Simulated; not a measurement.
# CH3Cl2F2MoN: results and run times by method

CH3Cl2F2MoN (SMILES C[N]=[Mo]([F])([F])([Cl])[Cl]) has 10 atoms, and is taken here as neutral and with spin multiplicity 3, which need not be its ground state. A run at the CCSD(T)/def2-SVP level (138 basis functions) needed 6.3 min, on 2 threads of an Arm Neoverse V2. Every run below took under ten minutes.

Neighbour distances include: Mo–Cl 2.26 to 2.39 Å, Mo–F 1.84 to 1.87 Å, Mo–N 1.79 Å, C–N 1.40 Å. Single points, computed with an electronic-structure code. Settings: unrestricted; core potential. Each run used 2 threads of an Arm Neoverse V2.

| Method | Basis | Energy (hartree) | Correlation energy (hartree) | Wall time | Notes |
| --- | --- | --- | --- | --- | --- |
| MP2 | def2-TZVPP (306 functions) | −1281.48640 | −1.77211 | 1.8 min | 14 frozen orbitals |
| CCSD(T) | def2-SVP (138 functions) | −1280.37921 | −1.37813 | 6.3 min | 14 frozen orbitals |

No cost ratio is given, since the runs differ in settings.

Another geometry was used too. Neighbour distances include: Mo–Cl 2.31 Å, Mo–F 1.85 Å, Mo–N 1.67 Å, C–N 1.41 Å. Single point, computed with an electronic-structure code. Settings: def2-SVPD (198 functions); unrestricted; core potential. PBE0 took 65 s on 2 threads of an Arm Neoverse V2. Result: energy −1281.94249 hartree.

Another geometry was used too. Neighbour distances include: Mo–Cl 2.18 to 2.49 Å, Mo–F 1.80 to 1.88 Å, Mo–N 1.79 Å, C–N 1.37 Å. Single point, computed with an electronic-structure code. Settings: def2-SVP (138 functions); unrestricted; no search from other starts; core potential. r²SCAN-D4 took 9.6 s on 2 threads of an Arm Neoverse V2. Result: energy −1282.36950 hartree.

The CCSD(T)/def2-SVP run was launched with `dft run input.yaml --threads 2 --pin off --max-ram 6090MiB --events-out events.jsonl --progress --plain --runs-dir runs`.

Each time is the wall time of a single run on a shared host, where other jobs can slow it. The program was a development build of December 2026, and later builds may differ in speed. Unless noted, its times include a search for a lower state from other starts. The results hold for the settings shown, and need not be converged.
